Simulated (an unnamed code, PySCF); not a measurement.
# The cost of calculations on C6H6

C6H6 (SMILES C=C1C=CC1=C) has 12 atoms, and is taken here as neutral and with spin multiplicity 1. A run at the CCSD(T)/def2-TZVPP level (270 basis functions) finished in 60 s in the unnamed code, on 4 threads of an Intel Xeon 6975P-C (Granite Rapids).

Neighbour distances: C–C 1.33 to 1.50 Å, C–H 1.08 Å. Single points, run with the unnamed code. Each run used 4 threads of an Intel Xeon 6975P-C (Granite Rapids).

| Method | Basis | Energy (hartree) | Correlation energy (hartree) | HOMO–LUMO gap (eV) | Dipole (D) | Wall time | Notes |
| --- | --- | --- | --- | --- | --- | --- | --- |
| LDA | def2-TZVPP (270 functions) | −230.06628 | – | 3.80 | – | 0.80 s |  |
| BLYP-D4 | def2-TZVPP (270 functions) | −232.15123 | – | 3.81 | – | 1.2 s |  |
| B97M-V | def2-TZVPP (270 functions) | −232.24360 | – | 4.21 | – | 4.2 s |  |
| r²SCAN-D4 | def2-TZVPP (270 functions) | −232.08866 | – | 4.14 | 0.70 | 2.5 s | also forces |
| HSE06-D4 | def2-TZVPP (270 functions) | −231.93763 | – | 4.98 | – | 1.9 s |  |
| PBE0-D4 | def2-TZVPP (270 functions) | −231.95154 | – | 5.75 | – | 1.6 s |  |
| r²SCAN0-D4 | def2-TZVPP (270 functions) | −232.06208 | – | 5.94 | – | 2.4 s |  |
| B2PLYP | def2-TZVPP (270 functions) | −232.01734 | – | – | – | 3.8 s | 6 frozen orbitals |
| MP2 | def2-QZVPP (522 functions) | −231.69260 | −0.99982 | – | – | 18 s | 6 frozen orbitals |
| RPA@PBE | def2-TZVPP (270 functions) | −232.15209 | −1.52630 | – | – | 3.6 s | 6 frozen orbitals |
| CCSD(T) | def2-TZVPP (270 functions) | −231.70878 | −1.02585 | – | – | 60 s | 6 frozen orbitals |

At the same numerical settings on the same kind of machine, B2PLYP/def2-TZVPP took about 3.0 times as long as BLYP-D4/def2-TZVPP, RPA@PBE/def2-TZVPP about 2.8 times and CCSD(T)/def2-TZVPP about 48 times. No ratio to BLYP-D4/def2-TZVPP is drawn for r²SCAN-D4/def2-TZVPP or MP2/def2-QZVPP, since the runs differ in settings.

Another geometry was used too. Neighbour distances: C–C 1.32 to 1.50 Å, C–H 1.07 to 1.08 Å. Single points, computed with PySCF 2.14.0. Settings: def2-SVP (114 functions). Each run used 1 thread of an Intel Xeon at 2.7 GHz.

| Method | Energy (hartree) | Correlation energy (hartree) | HOMO–LUMO gap (eV) | Dipole (D) | Notes |
| --- | --- | --- | --- | --- | --- |
| PBE | −231.66787 | – | 3.91 | 0.56 |  |
| r²SCAN | −231.82669 | – | 4.21 | 0.58 |  |
| PBE0 | −231.69386 | – | 5.86 | 0.60 |  |
| B2PLYP | −231.70894 | – | – | – | 6 frozen orbitals |
| CCSD(T) | −231.28701 | −0.85942 | – | – | 6 frozen orbitals |

The CCSD(T)/def2-TZVPP run was launched with `dft run in.yaml --threads 4 --pin off --events-out ev --progress --plain --max-ram 10444MiB`.

Each time is the wall time of a single run on a host shared with other jobs, which makes it rough. The times of the unnamed code are those of a development build of December 2026. Unless noted, its times include a search for a lower state from other starts. The results hold for the settings shown, and need not be converged.
